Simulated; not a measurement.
CH7B2FOSi: results and run times by method

CH7B2FOSi (SMILES BB(CF)[SiH2]O) has 13 atoms, and is taken here as neutral and with spin multiplicity 1. A run at the CCSD(T)/def2-TZVPP level (295 basis functions) finished in 17 min, on 4 threads of an Arm Neoverse V1.

Neighbour distances include: Si–O 1.66 Å, B–Si 2.02 Å, C–F 1.39 Å, B–C 1.55 Å. Single points, computed with an electronic-structure code. Each one ran with 4 threads of an Arm Neoverse V1.

Method     Basis                       Energy (hartree)  Correlation energy (hartree)  HOMO–LUMO gap (eV)  Dipole (D)  Wall time  Notes
PBE-D4     def2-TZVPP (295 functions)  −556.21426        –                             3.99                2.66        3.5 s      also forces
r²SCAN-D4  def2-TZVPP (295 functions)  −556.51525        –                             4.56                2.71        7.0 s      also forces
PBE0-D4    def2-TZVPP (295 functions)  −556.26372        –                             6.19                –           4.4 s
ωB97M-V    def2-TZVPP (295 functions)  −556.55456        –                             10.24               2.72        17 s       also forces
ωB97X-V    def2-TZVPP (295 functions)  −556.55420        –                             10.70               –           12 s
B2PLYP     def2-TZVPP (295 functions)  −556.36339        –                             –                   –           9.0 s      10 frozen orbitals
MP2        def2-QZVPP (565 functions)  −555.73028        −1.04903                      –                   –           36 s       10 frozen orbitals
CCSD(T)    def2-TZVPP (295 functions)  −555.72343        −1.06340                      –                   –           17 min     10 frozen orbitals

With matching settings and hardware, r²SCAN-D4/def2-TZVPP took about 2.0 times as long as PBE-D4/def2-TZVPP, and ωB97M-V/def2-TZVPP about 4.8 times. No ratio to PBE-D4/def2-TZVPP is drawn for the other higher levels, since the runs differ in settings.

The CCSD(T)/def2-TZVPP run was launched with:
    dft run in.yaml --threads 4 --pin off --events-out ev --progress --plain --max-ram 10444MiB

Times are wall-clock times, each measured once on a host shared with other jobs, which makes it rough. The program was a development build of December 2026, and later builds may differ in speed. Unless noted, its times include a search for a lower state from other starts. Results belong to these settings; their convergence is not shown here.
